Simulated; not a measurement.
# CH2W: results and run times by method

CH2W has 4 atoms, and is taken here with a charge of +1 and with spin multiplicity 4, which need not be its ground state. A run at the CCSDT(Q)/def2-SVP level (56 basis functions) needed 3.1 min, on 1 thread of an Intel Xeon at 2.6 GHz. Every run below took under five minutes.

Neighbour distances: W–C 2.01 Å, C–H 1.09 Å. Single points, computed with an electronic-structure code. Settings: def2-SVP (56 functions); unrestricted; core potential. Each run used 1 thread of an Intel Xeon at 2.6 GHz.

| Method | Energy (hartree) | Correlation energy (hartree) | Wall time | Notes |
| --- | --- | --- | --- | --- |
| PBE | −105.90162 | – | 19 s |  |
| r²SCAN | −105.93373 | – | 52 s | also forces |
| HF | −105.05395 | – | 9.0 s |  |
| B3LYP | −105.94139 | – | 22 s |  |
| r²SCANh | −105.90982 | – | 31 s |  |
| ωB97X-V | −105.84913 | – | 1.7 min |  |
| B2PLYP | −105.66302 | – | 37 s | 5 frozen orbitals |
| RPA@PBE | −105.40863 | −0.41412 | 22 s | 5 frozen orbitals |
| CCSD(T) | −105.28348 | −0.22953 | 69 s | 5 frozen orbitals; also forces |
| CCSDT(Q) | −105.28794 | −0.23399 | 3.1 min | 5 frozen orbitals |

No ratio to PBE is drawn for the higher levels, because of different settings or searches for a lower state. ⟨S²⟩ of the unrestricted determinant reaches 4.57, against 3.75 for a pure spin state. CCSDT(Q) lies 4.46 millihartree below CCSD(T). The T1 diagnostic reaches 0.081, so coupled cluster is less dependable here than usual.

The CCSDT(Q) run was launched with `dft run in.yaml --threads 1 --pin off --events-out ev --progress --plain --max-ram 2393MiB`.

Times are wall-clock times, each measured once on a shared host, where other jobs can slow it. The program was a development build of December 2026, and later builds may differ in speed. Unless noted, its times include a search for a lower state from other starts. The results hold for the settings shown, and need not be converged.
